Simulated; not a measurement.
# The cost of calculations on AlH4O3Cl

AlH4O3Cl has 9 atoms, and is taken here as neutral and with spin multiplicity 1. A geometry optimisation at the B3LYP-D4/def2-mTZVP level (128 basis functions) finished in 40 s, on 4 threads of an Arm Neoverse V1. Every run below took under a minute.

Neighbour distances at the start: Al–Cl 2.20 Å, Al–O 1.69 Å, O–H 0.96 to 0.99 Å. No bond of normal length joins AlH2O2Cl and H2O, which come within 2.57 Å. Geometry optimisation, computed with an electronic-structure code. Settings: def2-mTZVP (128 functions). B3LYP-D4 took 40 s on 4 threads of an Arm Neoverse V1. Result: energy −931.07975 hartree, dipole 4.23 D.

Neighbour distances at the start: Al–Cl 2.20 Å, Al–O 1.71 Å, O–H 0.97 to 0.99 Å. No bond of normal length joins AlH2O2Cl and H2O, which come within 2.57 Å. Geometry optimisation, computed with an electronic-structure code. Settings: def2-SVP (98 functions). PBE took 29 s on 2 threads of an Arm Neoverse V2. Result: energy −929.95461 hartree, dipole 3.73 D.

The B3LYP-D4/def2-mTZVP run was launched with `dft run input.yaml --threads 4 --pin off --max-ram 5120MiB --backend cpu --events-out ev --progress --plain --runs-dir out`.

Times are wall-clock times, each measured once on a host shared with other jobs, which makes it rough. The times of the program are those of a development build of December 2026. Unless noted, its times include a search for a lower state from other starts. The results hold for the settings shown, and need not be converged.
